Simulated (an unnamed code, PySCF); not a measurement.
# C3H4O3: results and run times by method

C3H4O3 (SMILES O=C(O)C1CO1) has 10 atoms, and is taken here as neutral and with spin multiplicity 1. A run at the CCSD(T)/def2-SVP level (104 basis functions) finished in 14 s in the unnamed code, on 2 threads of an Intel Xeon at 2.7 GHz.

Neighbour distances: C–O 1.20 to 1.40 Å, C–C 1.47 to 1.50 Å, O–H 0.97 Å, C–H 1.08 to 1.09 Å. TDDFT calculations with polarisability, run with PySCF 2.14.0 (with in-house routines). Settings: density fitting. Each run used 1 thread of an Arm Neoverse V2.

| Method | Basis | Lowest singlet excitation (eV) | HOMO–LUMO gap (eV) | Notes |
| --- | --- | --- | --- | --- |
| OLYP | def2-TZVPP (242 functions) | 5.20 | 5.04 | 3 singlets |
| PBE0 | def2-SVPD (161 functions) | 5.58 | 7.70 | 6 singlets and 2 triplets |

Another geometry was used too. Neighbour distances: C–O 1.21 to 1.43 Å, C–C 1.48 to 1.51 Å, O–H 0.98 Å, C–H 1.11 Å. Single points, run with the unnamed code. Each one ran with 2 threads of an Intel Xeon at 2.7 GHz.

| Method | Basis | Energy (hartree) | Correlation energy (hartree) | Wall time | Notes |
| --- | --- | --- | --- | --- | --- |
| MP2 | def2-TZVPP (242 functions) | −341.80675 | −1.18225 | 6.3 s | 6 frozen orbitals |
| CCSD(T) | def2-SVP (104 functions) | −341.22172 | −1.00471 | 14 s | 6 frozen orbitals |

No cost ratio is given, since the runs differ in settings.

Neighbour distances: C–O 1.20 to 1.40 Å, C–C 1.47 to 1.50 Å, O–H 0.97 Å, C–H 1.08 to 1.09 Å. Single point, run with the unnamed code. Settings: def2-SVP (104 functions); no search from other starts. r²SCAN-D4 took 1.6 s on 2 threads of an Intel Xeon at 2.7 GHz. Result: energy −341.92912 hartree.

The CCSD(T)/def2-SVP run was launched with `dft run input.yaml --threads 2 --pin off --max-ram 4350MiB --events-out events.jsonl --progress --plain --runs-dir runs`.

Each time is the wall time of a single run on a shared host, where other jobs can slow it. The unnamed code was a development build of December 2026, and later builds may differ in speed. Unless noted, its times include a search for a lower state from other starts. Results belong to these settings; their convergence is not shown here.
